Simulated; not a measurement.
# What PBE and r²SCAN cost for ZrCo2Zn

The system is a crystal of composition ZrCo2Zn. A relaxation of cell and atoms at the r²SCAN level (4 atoms, 14×14×14 k mesh) finished in 2.4 min, on 1 thread of an Arm Neoverse V1. Every run below took under five minutes.

Starting cell: 4 atoms, space group Fm-3m, edges of 4.267 Å, angles of 60°, 13.73 Å³ per atom. Relaxations of cell and atoms, run with an electronic-structure code. Settings: a 14×14×14 k mesh; no spin polarisation.
- PBE (plane waves to 420 eV with PAW): 34 s on 1 thread of an Arm Neoverse V2; relaxed volume 13.72 Å³/atom, no gap
- r²SCAN (plane waves to 500 eV with PAW): 2.4 min on 1 thread of an Arm Neoverse V1; relaxed volume 13.37 Å³/atom, no gap

No cost ratio is given, since the runs differ in hardware and settings.

The r²SCAN run was launched with `dft run input.yaml --threads 1 --pin off --max-ram 2560MiB --backend cpu --events-out ev --progress --plain --runs-dir out`.

Times are wall-clock times, each measured once on a shared host, where other jobs can slow it. The program was a development build of December 2026, and later builds may differ in speed. The results hold for the settings shown, and need not be converged.
